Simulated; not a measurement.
# LiSiH3Te at 2 levels of theory: results, times and hardware

LiSiH3Te (SMILES [LiH-][Te+]=[SiH2]) has 6 atoms, and is taken here as neutral and with spin multiplicity 1. A run at the r²SCAN-D4/def2-SVP level (68 basis functions) needed 6.9 s, on 1 thread of an AMD EPYC (Zen 3). Every run below took under ten seconds.

Neighbour distances: Si–Te 2.32 Å, Li–Te 2.65 Å, Si–H 1.46 to 1.47 Å, Li–H 1.43 Å. Single points, computed with an electronic-structure code. Each one ran with 1 thread of an AMD EPYC (Zen 3).

| Method | Basis | Energy (hartree) | Wall time | Notes |
| --- | --- | --- | --- | --- |
| r²SCAN-D4 | def2-SVP (68 functions) | −566.75530 | 6.9 s | no search from other starts; core potential |
| HF | STO-3G (44 functions) | −6841.80790 | 1.5 s |  |

No ratio is drawn from the two times, since the runs differ in settings.

The r²SCAN-D4/def2-SVP run was launched with `dft run input.yaml --threads 1 --pin off --max-ram 2610MiB --events-out events.jsonl --progress --plain --runs-dir runs`.

Each time is the wall time of a single run on a shared host, where other jobs can slow it. The times of the program are those of a development build of December 2026. Unless noted, its times include a search for a lower state from other starts. Results belong to these settings; their convergence is not shown here.
